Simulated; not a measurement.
# Timings for LuBi3O6: PBE and r²SCAN

The system is a crystal of composition LuBi3O6. A run at the r²SCAN level (20 atoms, 4×4×4 k mesh) finished in 2.8 min, on 1 thread of an Arm Neoverse V1. Every run below took under five minutes.

Cell: 20 atoms, space group R-3, edges of 6.967 Å, angles of 93.2°, 16.83 Å³ per atom. Single points with forces, stress, populations and field gradients, run with an electronic-structure code. Settings: a 4×4×4 k mesh; no spin polarisation. Each run used 1 thread of an Arm Neoverse V1.

| Method | Basis | Gap (eV) | Pressure (GPa) | Largest force (eV/Å) | Wall time |
| --- | --- | --- | --- | --- | --- |
| PBE | PAW, 420 eV | 2.08 | 0.4 | 0.263 | 86 s |
| r²SCAN | PAW, 500 eV | 2.35 | −3.2 | 0.412 | 2.8 min |

No cost ratio is given, since the runs differ in settings.

The r²SCAN run was launched with `dft run input.yaml --threads 1 --pin off --max-ram 2560MiB --backend cpu --events-out ev --progress --plain --runs-dir out`.

Times are wall-clock times, each measured once on a host shared with other jobs, which makes it rough. The times of the program are those of a development build of December 2026. Gaps are read on the k mesh, which can miss the band edges. Results belong to these settings; their convergence is not shown here.
